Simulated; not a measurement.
# How long does CCSD(T) take for CH5AlO2Si?

CH5AlO2Si has 10 atoms, and is taken here as neutral and with spin multiplicity 1. A run at the CCSD(T)/def2-TZVPP level (247 basis functions) finished in 98 s, on 4 threads of an Arm Neoverse V1. Every run below took under five minutes.

Neighbour distances include: Al–Si 2.32 Å, Al–O 1.69 to 1.92 Å, Si–C 1.89 Å, Al–C 1.95 Å. Single points, run with an electronic-structure code. Each one ran with 4 threads of an Arm Neoverse V1.

| Method | Basis | Energy (hartree) | Correlation energy (hartree) | HOMO–LUMO gap (eV) | Dipole (D) | Wall time | Notes |
| --- | --- | --- | --- | --- | --- | --- | --- |
| PBE-D4 | def2-TZVPP (247 functions) | −723.08924 | – | 3.33 | 1.72 | 2.4 s | also forces |
| r²SCAN-D4 | def2-TZVPP (247 functions) | −723.43198 | – | 3.85 | 1.75 | 4.4 s | also forces |
| PBE0-D4 | def2-TZVPP (247 functions) | −723.13911 | – | 5.23 | – | 2.9 s |  |
| ωB97M-V | def2-TZVPP (247 functions) | −723.47627 | – | 8.90 | 1.66 | 11 s | also forces |
| ωB97X-V | def2-TZVPP (247 functions) | −723.42657 | – | 9.39 | – | 7.5 s |  |
| B2PLYP | def2-TZVPP (247 functions) | −723.20651 | – | – | – | 5.5 s | 13 frozen orbitals |
| MP2 | def2-QZVPP (461 functions) | −722.37376 | −0.91214 | – | – | 18 s | 13 frozen orbitals |
| CCSD(T) | def2-TZVPP (247 functions) | −722.35230 | −0.91561 | – | – | 98 s | 13 frozen orbitals |

On like hardware and at like settings, r²SCAN-D4/def2-TZVPP took about 1.8 times as long as PBE-D4/def2-TZVPP, and ωB97M-V/def2-TZVPP about 4.4 times. No ratio to PBE-D4/def2-TZVPP is drawn for the other higher levels, since the runs differ in settings.

The CCSD(T)/def2-TZVPP run was launched with `dft run in.yaml --threads 4 --pin off --events-out ev --progress --plain --max-ram 10444MiB`.

Times are wall-clock times, each measured once on a shared host, where other jobs can slow it. The times of the program are those of a development build of December 2026. Unless noted, its times include a search for a lower state from other starts. The results hold for the settings shown, and need not be converged.
